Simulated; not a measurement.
# What BLYP and CCSD(T) cost for CH7BSn

CH7BSn (SMILES [BH2][SnH2][CH3]) has 10 atoms, and is taken here as neutral and with spin multiplicity 1. A run at the CCSD(T)/def2-TZVPP level (210 basis functions) finished in 1.9 min, on 2 threads of an Arm Neoverse V1. Every run below took under five minutes.

Neighbour distances include: Sn–C 2.15 Å, B–Sn 2.25 Å, Sn–H 1.72 Å, C–H 1.09 Å. Single points, run with an electronic-structure code. Settings: core potential. Each one ran with 2 threads of an Arm Neoverse V1.

| Method | Basis | Energy (hartree) | Correlation energy (hartree) | HOMO–LUMO gap (eV) | Dipole (D) | Wall time | Notes |
| --- | --- | --- | --- | --- | --- | --- | --- |
| BLYP-D4 | def2-TZVPP (210 functions) | −281.33446 | – | 3.18 | – | 2.5 s |  |
| revPBE-D4 | def2-TZVPP (210 functions) | −281.46818 | – | 3.22 | – | 2.5 s |  |
| B97M-V | def2-TZVPP (210 functions) | −281.44281 | – | 3.69 | – | 13 s |  |
| r²SCAN-D4 | def2-TZVPP (210 functions) | −281.46023 | – | 3.75 | 0.76 | 5.5 s | also forces |
| BHLYP-D4 | def2-TZVPP (210 functions) | −281.32554 | – | 7.35 | – | 3.4 s |  |
| HSE06-D4 | def2-TZVPP (210 functions) | −281.33709 | – | 4.50 | – | 3.5 s |  |
| PBE0-D4 | def2-TZVPP (210 functions) | −281.34455 | – | 5.28 | – | 3.2 s |  |
| B2PLYP | def2-TZVPP (210 functions) | −281.14478 | – | – | – | 6.5 s | 6 frozen orbitals |
| MP2 | def2-QZVPP (406 functions) | −280.80260 | −0.85108 | – | – | 21 s | 6 frozen orbitals |
| RPA@PBE | def2-TZVPP (210 functions) | −280.93421 | −1.02708 | – | – | 7.0 s | 6 frozen orbitals |
| CCSD(T) | def2-TZVPP (210 functions) | −280.62538 | −0.67891 | – | – | 1.9 min | 6 frozen orbitals |

At the same numerical settings on the same kind of machine, B2PLYP/def2-TZVPP took about 2.6 times as long as BLYP-D4/def2-TZVPP, RPA@PBE/def2-TZVPP about 2.8 times and CCSD(T)/def2-TZVPP about 46 times. No ratio to BLYP-D4/def2-TZVPP is drawn for r²SCAN-D4/def2-TZVPP or MP2/def2-QZVPP, since the runs differ in settings.

The CCSD(T)/def2-TZVPP run was launched with `dft run in.yaml --threads 2 --pin off --events-out ev --progress --plain --max-ram 4352MiB`.

Times are wall-clock times, each measured once on a host shared with other jobs, which makes it rough. The program was a development build of December 2026, and later builds may differ in speed. Unless noted, its times include a search for a lower state from other starts. The results hold for the settings shown, and need not be converged.
